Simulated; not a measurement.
# C5H7GeNO at 2 levels of theory: results, times and hardware

C5H7GeNO (SMILES O=Cc1cc[nH][c]1[GeH3]) has 15 atoms, and is taken here as neutral and with spin multiplicity 1. A run at the r²SCAN-D4/def2-SVP level (165 basis functions) took 8.7 s, on 2 threads of an Arm Neoverse N1. Every run below took under ten seconds.

Neighbour distances include: Ge–C 1.93 Å, C–O 1.20 Å, C–N 1.35 to 1.36 Å, C–C 1.36 to 1.44 Å. Single points, run with an electronic-structure code. Each one ran with 2 threads of an Arm Neoverse N1.

| Method | Basis | Energy (hartree) | HOMO–LUMO gap (eV) | Wall time | Notes |
| --- | --- | --- | --- | --- | --- |
| r²SCAN-D4 | def2-SVP (165 functions) | −2401.01860 | 3.88 | 8.7 s | no search from other starts |
| HF | STO-3G (60 functions) | −2370.40628 | – | 0.97 s |  |

No ratio is drawn from the two times, since the runs differ in settings.

The r²SCAN-D4/def2-SVP run was launched with `dft run input.yaml --threads 2 --pin off --max-ram 5220MiB --events-out events.jsonl --progress --plain --runs-dir runs`.

Each time is the wall time of a single run on a host shared with other jobs, which makes it rough. The program was a development build of December 2026, and later builds may differ in speed. Unless noted, its times include a search for a lower state from other starts. The results hold for the settings shown, and need not be converged.
